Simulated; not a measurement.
# InH3O3 at 3 levels of theory: results, times and hardware

InH3O3 has 7 atoms, and is taken here as neutral and with spin multiplicity 3, which need not be its ground state. A run at the PBE0-D4/def2-TZVP level (161 basis functions) needed 13 s, on 4 threads of an Arm Neoverse V2. Every run below took under a minute.

Neighbour distances: In–O 1.98 to 2.00 Å, O–H 0.96 Å. Single points, computed with an electronic-structure code. Settings: def2-TZVP (161 functions); unrestricted; no search from other starts; core potential. Hardware for each run: 4 threads of an Arm Neoverse V2.

| Method | Energy (hartree) | Wall time | Notes |
| --- | --- | --- | --- |
| PBE-D4 | −417.38597 | 6.0 s | started from an earlier run |
| r²SCAN-D4 | −417.56637 | 15 s | started from an earlier run |
| PBE0-D4 | −417.34794 | 13 s |  |

No ratio to PBE-D4 is drawn for r²SCAN-D4 or PBE0-D4, because of different settings or a start from an earlier run.

The PBE0-D4 run was launched with `dft run in.yaml --threads 4 --pin off --events-out ev --progress --plain --max-ram 3916MiB`.

Times are wall-clock times, each measured once on a host shared with other jobs, which makes it rough. The program was a development build of December 2026, and later builds may differ in speed. Results belong to these settings; their convergence is not shown here.
